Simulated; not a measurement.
# What PBE and CCSDT(Q) cost for AlBCl

AlBCl has 3 atoms, and is taken here as neutral and with spin multiplicity 2. A run at the CCSDT(Q)/cc-pVDZ level (50 basis functions) finished in 4.4 min, on 1 thread of an AMD EPYC.

Neighbour distances: B–Cl 1.70 Å, Al–B 1.93 Å. Single points, computed with an electronic-structure code. Hardware for each run: 1 thread of an AMD EPYC.

| Method | Basis | Energy (hartree) | Correlation energy (hartree) | Dipole (D) | Wall time | Notes |
| --- | --- | --- | --- | --- | --- | --- |
| LDA | cc-pVDZ (50 functions) | −724.56816 | – | – | 10 s | unrestricted |
| PBE | cc-pVDZ (50 functions) | −727.03195 | – | – | 23 s | unrestricted |
| B97M-V | cc-pVDZ (50 functions) | −727.23285 | – | – | 66 s | unrestricted |
| r²SCAN | cc-pVDZ (50 functions) | −727.32285 | – | 1.03 | 57 s | unrestricted; also forces |
| HF | cc-pVDZ (50 functions) | −726.04313 | – | – | 14 s | unrestricted |
| B3LYP | cc-pVDZ (50 functions) | −727.43283 | – | – | 16 s | unrestricted |
| PBE0 | cc-pVDZ (50 functions) | −727.09681 | – | 1.43 | 20 s | unrestricted; also forces |
| ωB97M-V | cc-pVDZ (50 functions) | −727.35124 | – | 1.95 | 27 s | unrestricted; also forces |
| B2PLYP | cc-pVDZ (50 functions) | −727.10065 | – | – | 20 s | 11 frozen orbitals; unrestricted |
| RPA@PBE | cc-pVDZ (50 functions) | −726.44340 | −0.42708 | – | 32 s | 11 frozen orbitals; unrestricted |
| FIC-NEVPT4(SD)(3,4) | 6-31G (35 functions) | −726.07905 | – | – | 13 s | frozen core; restricted open-shell |
| CCSD(T) | cc-pVDZ (50 functions) | −726.31953 | −0.27640 | – | 84 s | 11 frozen orbitals; unrestricted; also forces |
| CCSDT(Q) | cc-pVDZ (50 functions) | −726.32209 | −0.27896 | – | 4.4 min | 11 frozen orbitals; unrestricted |

No ratio to PBE/cc-pVDZ is drawn for the higher levels, because of different settings or searches for a lower state. ⟨S²⟩ of the unrestricted determinant reaches 1.37, against 0.75 for a pure spin state. CCSDT(Q)/cc-pVDZ lies 2.56 millihartree below CCSD(T)/cc-pVDZ. The T1 diagnostic reaches 0.097, so coupled cluster is less dependable here than usual. A busy host probably lengthened the run of HF/cc-pVDZ.

The CCSDT(Q)/cc-pVDZ run was launched with `dft run in.yaml --threads 1 --pin off --events-out ev --progress --plain --max-ram 2393MiB`.

Times are wall-clock times, each measured once on a shared host, where other jobs can slow it. The times of the program are those of a development build of December 2026. Unless noted, its times include a search for a lower state from other starts. The results hold for the settings shown, and need not be converged.
